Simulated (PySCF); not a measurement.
# C4H7PSi at 2 levels of theory: results, times and hardware

C4H7PSi (SMILES C=CP=C=C[SiH3]) has 13 atoms, and is taken here as neutral and with spin multiplicity 1. An NMR calculation at the PBE0/pcSseg-1 level (151 basis functions) took 15 s in PySCF, on 1 thread of an Arm Neoverse V1. Every run below took under a minute.

Neighbour distances include: C–P 1.65 to 1.82 Å, Si–C 1.90 Å, C–C 1.29 to 1.33 Å, Si–H 1.46 to 1.47 Å. NMR calculation with field gradients, computed with PySCF 2.14.0 (with in-house routines). Settings: pcSseg-1 (151 functions); density fitting. PBE0 took 15 s on 1 thread of an Arm Neoverse V1. Result: mean C shielding 22.1 ppm, mean H shielding 26.24 ppm, HOMO–LUMO gap 5.13 eV.

Another geometry was used too. Neighbour distances include: C–P 1.63 to 1.78 Å, Si–C 1.93 Å, C–C 1.33 to 1.36 Å, Si–H 1.48 to 1.53 Å. TDDFT calculation with polarisability and fields on a grid, run with PySCF 2.14.0 (with in-house routines). Settings: def2-SVPD (184 functions); density fitting. ωB97X-D (5 singlets and 2 triplets) took 52 s on 1 thread of an Arm Neoverse N1. Result: lowest singlet excitation 3.88 eV, HOMO–LUMO gap 8.17 eV.

Times are wall-clock times, each measured once on a host shared with other jobs, which makes it rough. Results belong to these settings; their convergence is not shown here.
